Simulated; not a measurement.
# The cost of calculations on C3H3NaZn

C3H3NaZn has 8 atoms, and is taken here as neutral and with spin multiplicity 1. A run at the r²SCAN-D4/def2-SVP level (103 basis functions) finished in 3.9 s, on 2 threads of an Intel Xeon at 2.5 GHz (Skylake/Cascade Lake). Every run below took under ten seconds.

Neighbour distances include: Na–Zn 2.60 Å, Zn–C 2.44 Å, Na–C 2.23 to 2.97 Å, C–C 1.33 to 1.55 Å. Single points, computed with an electronic-structure code. Each run used 2 threads of an Intel Xeon at 2.5 GHz (Skylake/Cascade Lake).

| Method | Basis | Energy (hartree) | HOMO–LUMO gap (eV) | Wall time | Notes |
| --- | --- | --- | --- | --- | --- |
| r²SCAN-D4 | def2-SVP (103 functions) | −2057.16890 | 2.56 | 3.9 s | no search from other starts |
| HF | STO-3G (45 functions) | −2030.90139 | – | 6.3 s |  |

No ratio is drawn from the two times, since the runs differ in settings.

The r²SCAN-D4/def2-SVP run was launched with `dft run input.yaml --threads 2 --pin off --max-ram 4350MiB --events-out events.jsonl --progress --plain --runs-dir runs`.

Each time is the wall time of a single run on a shared host, where other jobs can slow it. The program was a development build of December 2026, and later builds may differ in speed. Unless noted, its times include a search for a lower state from other starts. Results belong to these settings; their convergence is not shown here.
